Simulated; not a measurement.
# CH5BeSi at 2 levels of theory: results, times and hardware

CH5BeSi has 8 atoms, and is taken here with a charge of +1 and with spin multiplicity 1. A run at the r²SCAN-D4/def2-SVP level (66 basis functions) needed 3.3 s, on 2 threads of an AMD EPYC (Zen 3). Every run below took under ten seconds.

Neighbour distances: Be–C 1.70 Å, Si–H 1.49 Å, C–H 1.09 Å, Be–H 1.35 Å. No bond of normal length joins CH4Be and SiH, which come within 2.35 Å. Single points, computed with an electronic-structure code. Hardware for each run: 2 threads of an AMD EPYC (Zen 3).
- r²SCAN-D4 (def2-SVP, 66 functions; no search from other starts): 3.3 s; energy −344.75329 hartree
- HF (STO-3G, 24 functions): 0.48 s; energy −340.08225 hartree

No ratio is drawn from the two times, since the runs differ in settings.

The r²SCAN-D4/def2-SVP run was launched with `dft run input.yaml --threads 2 --pin off --max-ram 4350MiB --events-out events.jsonl --progress --plain --runs-dir runs`.

Each time is the wall time of a single run on a shared host, where other jobs can slow it. The program was a development build of December 2026, and later builds may differ in speed. Unless noted, its times include a search for a lower state from other starts. The results hold for the settings shown, and need not be converged.
